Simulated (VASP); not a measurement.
What PBE and r²SCAN cost for Cu6I6

The system is a supercell of composition Cu6I6. A run at the r²SCAN level (12 atoms, 9×9×2 k mesh) finished in 48 min in VASP, with 1 MPI rank on an AMD EPYC (Zen 5).

Cell: 12 atoms, edges of 4.297, 4.297 and 21.053 Å, angles of 90°, 90° and 120°, 28.06 Å³ per atom. Single point with forces and stress, run with VASP 6.6.1. Settings: plane waves to 520 eV with PAW (Cu, I); a 9×9×2 k mesh; no spin polarisation. PBE took 7.9 min with 1 MPI rank on an AMD EPYC (Zen 5). Result: gap 1.12 eV, pressure 0.1 GPa.

Another structure of this composition: 12 atoms, edges of 4.257, 4.257 and 20.856 Å, angles of 90°, 90° and 120°, 27.28 Å³ per atom. Single point with forces, stress and fields on a grid, computed with VASP 6.6.1. Settings: plane waves to 580 eV with PAW (Cu, I); a 9×9×2 k mesh; no spin polarisation. r²SCAN took 48 min with 1 MPI rank on an AMD EPYC (Zen 5). Result: gap 1.68 eV, pressure 0.0 GPa, largest force 0.006 eV/Å.

The time of r²SCAN includes a first step with PBE, which took 9.8 min.

Each step of the r²SCAN run was launched with:
    mpirun -np 1 vasp_std > vasp.out

Each time is the wall time of a single run on a host shared with other jobs, which makes it rough. Gaps lie between the cell's highest filled and lowest empty level on the k mesh. The results hold for the settings shown, and need not be converged.
